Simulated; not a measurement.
# How long does CCSD(T) take for AlSiNH5OBr?

AlSiNH5OBr (SMILES [NH2][Al]([Br])[O][SiH3]) has 10 atoms, and is taken here as neutral and with spin multiplicity 1. A run at the CCSD(T)/def2-TZVPP level (264 basis functions) finished in 5.1 min, on 4 threads of an Arm Neoverse V2. Every run below took under ten minutes.

Neighbour distances include: Al–Br 2.25 Å, Si–O 1.63 Å, Al–O 1.67 Å, Al–N 1.75 Å. Single points, run with an electronic-structure code. Each one ran with 4 threads of an Arm Neoverse V2.

| Method | Basis | Energy (hartree) | Correlation energy (hartree) | HOMO–LUMO gap (eV) | Dipole (D) | Wall time | Notes |
| --- | --- | --- | --- | --- | --- | --- | --- |
| LDA | def2-TZVPP (264 functions) | −3232.56380 | – | 4.85 | – | 1.6 s |  |
| BLYP-D4 | def2-TZVPP (264 functions) | −3239.36075 | – | 4.85 | – | 2.8 s |  |
| B97M-V | def2-TZVPP (264 functions) | −3238.72693 | – | 5.44 | – | 13 s |  |
| r²SCAN-D4 | def2-TZVPP (264 functions) | −3239.22224 | – | 5.67 | 2.04 | 7.0 s | also forces |
| HSE06-D4 | def2-TZVPP (264 functions) | −3238.66134 | – | 6.39 | – | 5.5 s |  |
| LC-ωPBE | def2-TZVPP (264 functions) | −3238.74694 | – | 12.22 | – | 3.8 s |  |
| PBE0-D4 | def2-TZVPP (264 functions) | −3238.67636 | – | 7.17 | – | 4.7 s |  |
| B2PLYP | def2-TZVPP (264 functions) | −3238.64753 | – | – | – | 8.0 s | 21 frozen orbitals |
| MP2 | def2-QZVPP (493 functions) | −3237.16404 | −1.28567 | – | – | 29 s | 21 frozen orbitals |
| RPA@PBE | def2-TZVPP (264 functions) | −3237.20755 | −1.46859 | – | – | 7.5 s | 21 frozen orbitals |
| CCSD(T) | def2-TZVPP (264 functions) | −3236.79102 | −0.98562 | – | – | 5.1 min | 21 frozen orbitals |

On like hardware and at like settings, B2PLYP/def2-TZVPP took about 4.9 times as long as LDA/def2-TZVPP, RPA@PBE/def2-TZVPP about 4.6 times and CCSD(T)/def2-TZVPP about 190 times. No ratio to LDA/def2-TZVPP is drawn for r²SCAN-D4/def2-TZVPP or MP2/def2-QZVPP, since the runs differ in settings.

The CCSD(T)/def2-TZVPP run was launched with `dft run in.yaml --threads 4 --pin off --events-out ev --progress --plain --max-ram 10444MiB`.

Times are wall-clock times, each measured once on a host shared with other jobs, which makes it rough. The program was a development build of December 2026, and later builds may differ in speed. Unless noted, its times include a search for a lower state from other starts. Results belong to these settings; their convergence is not shown here.
